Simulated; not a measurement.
# The cost of calculations on Cs3TiF6

The system is a periodic cell of composition Cs3TiF6. A run at the r²SCAN level (10 atoms, 6×6×6 k mesh) finished in 5.7 min, on 2 threads of an Arm Neoverse V1. Every run below took under ten minutes.

Cell: 10 atoms, edges of 6.745 Å, angles of 120.2°, 120.2° and 89.6°, 21.62 Å³ per atom. Single points with forces, stress and populations, run with an electronic-structure code. Settings: spin-polarised.

| Method | Basis | k mesh | Gap (eV) | Pressure (GPa) | Largest force (eV/Å) | Net moment (μB) | Wall time | Hardware | Notes |
| --- | --- | --- | --- | --- | --- | --- | --- | --- | --- |
| PBE | PAW, 420 eV | 4×4×4 | none | 1.8 | 0.135 | 1.00 | 37 s | 1 thread, Arm Neoverse V1 |  |
| PBEsol | PAW, 420 eV | 4×4×4 | none | −0.7 | 0.102 | 1.00 | 44 s | 1 thread, Arm Neoverse V1 |  |
| r²SCAN | PAW, 500 eV | 6×6×6 | 0.73 | 0.1 | 0.732 | 1.00 | 5.7 min | 2 threads, Arm Neoverse V1 | also Bader charges and fields on a grid |

No ratio to PBE is drawn for r²SCAN, since the runs differ in hardware and settings.

The r²SCAN run was launched with `dft run input.yaml --threads 2 --pin off --max-ram 4096MiB --backend cpu --events-out ev --progress --plain --runs-dir out`.

Times are wall-clock times, each measured once on a shared host, where other jobs can slow it. The program was a development build of December 2026, and later builds may differ in speed. With spin, its times can include a search for a lower state. Gaps are read on the k mesh, which can miss the band edges. The results hold for the settings shown, and need not be converged.
